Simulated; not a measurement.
# What HF and r²SCAN cost for C2H5O2

C2H5O2 has 9 atoms, and is taken here with a charge of −1 and with spin multiplicity 1. A run at the r²SCAN-D4/def2-SVPD level (126 basis functions) finished in 1.3 s, on 2 threads of an Arm Neoverse V2. Every run below took under ten seconds.

Neighbour distances: C–O 1.35 to 1.36 Å, C–C 1.59 Å, C–H 1.11 Å. No bond of normal length joins C2H4O2 and H, which come within 1.23 Å. Single points, run with an electronic-structure code. Each one ran with 2 threads of an Arm Neoverse V2.
- r²SCAN-D4 (def2-SVPD, 126 functions; no search from other starts): 1.3 s; energy −229.38330 hartree
- HF (STO-3G, 25 functions): 0.08 s; energy −225.18278 hartree

No ratio is drawn from the two times, since the runs differ in settings.

The r²SCAN-D4/def2-SVPD run was launched with `dft run input.yaml --threads 2 --pin off --max-ram 4350MiB --events-out events.jsonl --progress --plain --runs-dir runs`.

Each time is the wall time of a single run on a host shared with other jobs, which makes it rough. The program was a development build of December 2026, and later builds may differ in speed. Unless noted, its times include a search for a lower state from other starts. Results belong to these settings; their convergence is not shown here.
